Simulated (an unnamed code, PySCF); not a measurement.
# InSiH4O2Cl: results and run times by method

InSiH4O2Cl (SMILES [OH][In]([Cl])[O][SiH3]) has 9 atoms, and is taken here as neutral and with spin multiplicity 1. A run at the CCSD(T)/def2-TZVPP level (252 basis functions) needed 7.1 min in the unnamed code, on 4 threads of an Arm Neoverse N1.

Neighbour distances include: In–Cl 2.29 Å, In–O 1.96 to 1.97 Å, Si–O 1.63 Å, Si–H 1.49 to 1.50 Å. Single points, run with the unnamed code. Settings: core potential. Each run used 4 threads of an Arm Neoverse N1.

| Method | Basis | Energy (hartree) | Correlation energy (hartree) | HOMO–LUMO gap (eV) | Dipole (D) | Wall time | Notes |
| --- | --- | --- | --- | --- | --- | --- | --- |
| BLYP-D4 | def2-TZVPP (252 functions) | −1092.83451 | – | 3.82 | – | 4.0 s |  |
| revPBE-D4 | def2-TZVPP (252 functions) | −1092.76146 | – | 3.96 | – | 3.7 s |  |
| B97M-V | def2-TZVPP (252 functions) | −1092.65842 | – | 4.42 | – | 17 s |  |
| r²SCAN-D4 | def2-TZVPP (252 functions) | −1092.83897 | – | 4.46 | 1.37 | 9.5 s | also forces |
| HSE06-D4 | def2-TZVPP (252 functions) | −1092.43911 | – | 5.49 | – | 7.0 s |  |
| PBE0-D4 | def2-TZVPP (252 functions) | −1092.46177 | – | 6.26 | – | 6.5 s |  |
| r²SCANh-D4 | def2-TZVPP (252 functions) | −1092.81166 | – | 5.34 | – | 11 s |  |
| B2PLYP | def2-TZVPP (252 functions) | −1092.33866 | – | – | – | 12 s | 16 frozen orbitals |
| MP2 | def2-QZVPP (456 functions) | −1091.28556 | −1.33031 | – | – | 34 s | 16 frozen orbitals |
| RPA@PBE | def2-TZVPP (252 functions) | −1091.51027 | −1.67157 | – | – | 13 s | 16 frozen orbitals |
| CCSD(T) | def2-TZVPP (252 functions) | −1091.06251 | −1.13911 | – | – | 7.1 min | 16 frozen orbitals |

On like hardware and at like settings, B2PLYP/def2-TZVPP took about 2.9 times as long as BLYP-D4/def2-TZVPP, RPA@PBE/def2-TZVPP about 3.1 times and CCSD(T)/def2-TZVPP about 110 times. No ratio to BLYP-D4/def2-TZVPP is drawn for r²SCAN-D4/def2-TZVPP or MP2/def2-QZVPP, since the runs differ in settings.

Another geometry was used too. Neighbour distances include: In–Cl 2.27 Å, In–O 1.94 to 1.97 Å, Si–O 1.62 Å, Si–H 1.46 to 1.48 Å. Single points with forces, run with PySCF 2.14.0. Each run used 1 thread of an Intel Xeon at 2.7 GHz.

| Method | Basis | Energy (hartree) | Correlation energy (hartree) | HOMO–LUMO gap (eV) | Dipole (D) | Notes |
| --- | --- | --- | --- | --- | --- | --- |
| BLYP | STO-3G (59 functions) | −6576.77359 | – | 3.67 | 3.34 |  |
| HF | def2-SVP (110 functions) | −1089.44454 | – | 13.43 | 1.65 | core potential |
| PBE0 | def2-SVP (110 functions) | −1091.97655 | – | 6.32 | 1.52 | core potential |
| MP2 | def2-SVP (110 functions) | −1090.13445 | −0.68991 | – | – | 16 frozen orbitals; core potential |

The CCSD(T)/def2-TZVPP run was launched with `dft run in.yaml --threads 4 --pin off --events-out ev --progress --plain --max-ram 10444MiB`.

Times are wall-clock times, each measured once on a host shared with other jobs, which makes it rough. The times of the unnamed code are those of a development build of December 2026. Unless noted, its times include a search for a lower state from other starts. Results belong to these settings; their convergence is not shown here.
